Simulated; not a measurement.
# The cost of calculations on C2H8NaOSi

C2H8NaOSi has 13 atoms, and is taken here with a charge of +1 and with spin multiplicity 1. A run at the r²SCAN-D4/def2-SVP level (115 basis functions) finished in 3.6 s, on 2 threads of an Arm Neoverse V1.

Neighbour distances include: Si–O 1.71 Å, Si–C 1.90 Å, Na–O 2.04 Å, Na–C 2.92 Å. No bond of normal length joins C2H7NaOSi and H, which come within 0.82 Å. Single points, computed with an electronic-structure code. Each one ran with 2 threads of an Arm Neoverse V1.
- r²SCAN-D4 (def2-SVP, 115 functions; no search from other starts): 3.6 s; energy −607.42427 hartree
- HF (STO-3G, 41 functions): 0.20 s; energy −598.72733 hartree

No cost ratio is given, since the runs differ in settings.

The r²SCAN-D4/def2-SVP run was launched with `dft run input.yaml --threads 2 --pin off --max-ram 4350MiB --events-out events.jsonl --progress --plain --runs-dir runs`.

Times are wall-clock times, each measured once on a host shared with other jobs, which makes it rough. The program was a development build of December 2026, and later builds may differ in speed. Unless noted, its times include a search for a lower state from other starts. Results belong to these settings; their convergence is not shown here.
